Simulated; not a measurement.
# Timings for C4H11Al: HF and r²SCAN

C4H11Al (SMILES CCC[CH2][AlH2]) has 16 atoms, and is taken here as neutral and with spin multiplicity 1. A run at the r²SCAN-D4/def2-SVP level (129 basis functions) took 2.4 s, on 2 threads of an Arm Neoverse V2. Every run below took under ten seconds.

Neighbour distances: Al–C 2.00 Å, C–C 1.52 to 1.54 Å, Al–H 1.55 Å, C–H 1.09 to 1.10 Å. Single points, computed with an electronic-structure code. Hardware for each run: 2 threads of an Arm Neoverse V2.

| Method | Basis | Energy (hartree) | Wall time | Notes |
| --- | --- | --- | --- | --- |
| r²SCAN-D4 | def2-SVP (129 functions) | −401.12575 | 2.4 s | no search from other starts |
| HF | STO-3G (40 functions) | −395.05063 | 0.18 s |  |

No ratio is drawn from the two times, since the runs differ in settings.

The r²SCAN-D4/def2-SVP run was launched with `dft run input.yaml --threads 2 --pin off --max-ram 4350MiB --events-out events.jsonl --progress --plain --runs-dir runs`.

Each time is the wall time of a single run on a shared host, where other jobs can slow it. The program was a development build of December 2026, and later builds may differ in speed. Unless noted, its times include a search for a lower state from other starts. The results hold for the settings shown, and need not be converged.
